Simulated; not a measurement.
# What PBE and r²SCAN cost for KCu2GeS4

The system is a crystal of composition KCu2GeS4. A run at the r²SCAN level (8 atoms, 6×6×6 k mesh) took 2.7 min, on 2 threads of an Intel Xeon at 2.5 GHz (Skylake/Cascade Lake).

Cell: 8 atoms, space group I-42m, edges of 6.179 Å, angles of 119.2°, 119.2° and 91.4°, 21.11 Å³ per atom. Single points with forces, stress, Bader charges and fields on a grid, computed with an electronic-structure code. Settings: plane waves to 500 eV with PAW; a 6×6×6 k mesh; no spin polarisation. Hardware for each run: 2 threads of an Intel Xeon at 2.5 GHz (Skylake/Cascade Lake).

| Method | Gap (eV) | Pressure (GPa) | Largest force (eV/Å) | Wall time |
| --- | --- | --- | --- | --- |
| PBE | none | 0.3 | 0.056 | 2.5 min |
| r²SCAN | none | −1.6 | 0.183 | 2.7 min |

No cost ratio is given, since the runs differ in settings.

The r²SCAN run was launched with `dft run input.yaml --threads 2 --pin off --max-ram 4096MiB --backend cpu --events-out ev --progress --plain --runs-dir out`.

Each time is the wall time of a single run on a host shared with other jobs, which makes it rough. The times of the program are those of a development build of December 2026. The results hold for the settings shown, and need not be converged.
